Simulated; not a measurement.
# What PBEsol and HSE06 cost for Hg7CdTe8

The system is a periodic cell of composition Hg7CdTe8. A run at the HSE06 level (64 atoms, 1×1×1 shifted k mesh) needed 2.3 min, on one NVIDIA H100 GPU and 4 threads of an AMD EPYC 7R13 (Zen 3). Every run below took under five minutes.

Cell: 64 atoms, space group P1, edges of 13.015 Å, angles of 90°, 34.45 Å³ per atom. Single point with forces, populations and analysis of states, run with an electronic-structure code. Settings: plane waves to 420 eV with PAW; a 1×1×1 shifted k mesh; no spin polarisation; symmetry off. HSE06 took 2.3 min on one NVIDIA H100 GPU and 4 threads of an AMD EPYC 7R13 (Zen 3). Result: largest force 0.053 eV/Å.

At one k point in this cell, the results of HSE06 may be off.

Starting cell: 64 atoms, space group P1, edges of 13.015 Å, angles of 90°, 34.45 Å³ per atom. Its atoms' positions may differ from those above. Relaxation of the atoms and part of the cell, run with an electronic-structure code. Further output: populations. Settings: plane waves to 420 eV with PAW; a 1×1×1 shifted k mesh; no spin polarisation; symmetry off. PBEsol took 23 s on one NVIDIA H100 GPU and 4 threads of an AMD EPYC 7R13 (Zen 3). Result: relaxed volume 34.45 Å³/atom, gap 0.83 eV.

The HSE06 run was launched with `dft run in.yaml --threads 4 --pin off --max-ram 61750MiB --runs-dir r --events-out ev --progress --plain --backend cuda --devices 0, --max-vram 37GiB`.

Each time is the wall time of a single run on a host shared with other jobs, which makes it rough. Other jobs may have used the GPU too. The times of the program are those of a development build of December 2026. Gaps are read on the k mesh, which can miss the band edges. Results belong to these settings; their convergence is not shown here.
